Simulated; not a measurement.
# The cost of calculations on CCl2SiSn

CCl2SiSn has 5 atoms, and is taken here with a charge of +1 and with spin multiplicity 2. A run at the r²SCAN-D4/def2-SVP level (94 basis functions) took 3.6 s, on 2 threads of an Intel Xeon Platinum 8375C (Ice Lake).

Neighbour distances: Sn–Cl 2.32 to 2.92 Å, Sn–C 2.50 Å, C–Cl 1.70 Å, Si–C 1.81 Å. Single points, computed with an electronic-structure code. Settings: unrestricted. Hardware for each run: 2 threads of an Intel Xeon Platinum 8375C (Ice Lake).
- r²SCAN-D4 (def2-SVP, 94 functions; no search from other starts; core potential): 3.6 s; energy −1461.53331 hartree
- HF (STO-3G, 59 functions): 6.0 s; energy −7195.23959 hartree

No ratio is drawn from the two times, since the runs differ in settings.

The r²SCAN-D4/def2-SVP run was launched with `dft run input.yaml --threads 2 --pin off --max-ram 4350MiB --events-out events.jsonl --progress --plain --runs-dir runs`.

Each time is the wall time of a single run on a shared host, where other jobs can slow it. The program was a development build of December 2026, and later builds may differ in speed. Unless noted, its times include a search for a lower state from other starts. The results hold for the settings shown, and need not be converged.
